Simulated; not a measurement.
# How long does r²SCAN take for C6H9NO?

C6H9NO (SMILES NC1C=CC(O)=CC1) has 17 atoms, and is taken here as neutral and with spin multiplicity 1. A run at the r²SCAN-D4/def2-SVP level (157 basis functions) took 6.0 s, on 2 threads of an Intel Xeon at 2.5 GHz (Skylake/Cascade Lake). Every run below took under ten seconds.

Neighbour distances include: C–O 1.37 Å, C–N 1.46 Å, C–C 1.33 to 1.54 Å, O–H 0.96 Å. Single points, run with an electronic-structure code. Each run used 2 threads of an Intel Xeon at 2.5 GHz (Skylake/Cascade Lake).

| Method | Basis | Energy (hartree) | HOMO–LUMO gap (eV) | Wall time | Notes |
| --- | --- | --- | --- | --- | --- |
| r²SCAN-D4 | def2-SVP (157 functions) | −363.51624 | 3.68 | 6.0 s | no search from other starts |
| HF | STO-3G (49 functions) | −357.18989 | – | 0.90 s |  |

No ratio is drawn from the two times, since the runs differ in settings.

The r²SCAN-D4/def2-SVP run was launched with `dft run input.yaml --threads 2 --pin off --max-ram 5220MiB --events-out events.jsonl --progress --plain --runs-dir runs`.

Each time is the wall time of a single run on a host shared with other jobs, which makes it rough. The times of the program are those of a development build of December 2026. Unless noted, its times include a search for a lower state from other starts. The results hold for the settings shown, and need not be converged.
